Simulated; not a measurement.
What HF and r²SCAN cost for C2H3LiMgO

C2H3LiMgO has 8 atoms, and is taken here as neutral and with spin multiplicity 1. A run at the r²SCAN-D4/def2-SVP level (84 basis functions) needed 1.7 s, on 2 threads of an Arm Neoverse V1. Every run below took under ten seconds.

Neighbour distances include: Mg–O 2.15 Å, Mg–C 2.56 to 2.71 Å, Li–Mg 2.45 Å, C–O 1.31 Å. Single points, computed with an electronic-structure code. Hardware for each run: 2 threads of an Arm Neoverse V1.

Method     Basis                    Energy (hartree)  Wall time  Notes
r²SCAN-D4  def2-SVP (84 functions)  −360.54774        1.7 s      no search from other starts
HF         STO-3G (32 functions)    −354.84377        0.14 s

No cost ratio is given, since the runs differ in settings.

The r²SCAN-D4/def2-SVP run was launched with:
    dft run input.yaml --threads 2 --pin off --max-ram 4350MiB --events-out events.jsonl --progress --plain --runs-dir runs

Each time is the wall time of a single run on a host shared with other jobs, which makes it rough. The times of the program are those of a development build of December 2026. Unless noted, its times include a search for a lower state from other starts. The results hold for the settings shown, and need not be converged.
